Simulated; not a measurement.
# Timings for ReHO4: PBE, CCSD(T) and more

ReHO4 has 6 atoms, and is taken here as neutral and with spin multiplicity 3, which need not be its ground state. A run at the CCSD(T)/def2-SVP level (93 basis functions) needed 77 s, on 2 threads of an Arm Neoverse V1. Every run below took under five minutes.

Neighbour distances: Re–O 1.72 to 1.89 Å, O–H 0.98 Å. Single points, computed with an electronic-structure code. Settings: def2-TZVP (170 functions); unrestricted; no search from other starts; core potential. Each one ran with 4 threads of an Arm Neoverse V1.
- PBE-D4 (started from an earlier run): 3.1 s; energy −379.70849 hartree
- r²SCAN-D4 (started from an earlier run): 15 s; energy −379.84759 hartree
- PBE0-D4: 9.5 s; energy −379.59471 hartree

No ratio to PBE-D4 is drawn for r²SCAN-D4 or PBE0-D4, because of different settings or a start from an earlier run.

Another geometry was used too. Neighbour distances: Re–O 1.68 to 1.86 Å, O–H 0.97 Å. Single points, computed with an electronic-structure code. Settings: unrestricted; core potential. Each one ran with 2 threads of an Arm Neoverse V1.
- MP2 (def2-TZVPP, 194 functions; 4 frozen orbitals): 29 s; energy −379.13094 hartree, correlation energy −1.44672 hartree
- CCSD(T) (def2-SVP, 93 functions; 4 frozen orbitals): 77 s; energy −378.39141 hartree, correlation energy −1.13176 hartree

No ratio is drawn from the two times, since the runs differ in settings.

The CCSD(T)/def2-SVP run was launched with `dft run input.yaml --threads 2 --pin off --max-ram 5220MiB --events-out events.jsonl --progress --plain --runs-dir runs`.

Times are wall-clock times, each measured once on a shared host, where other jobs can slow it. The times of the program are those of a development build of December 2026. Unless noted, its times include a search for a lower state from other starts. Results belong to these settings; their convergence is not shown here.
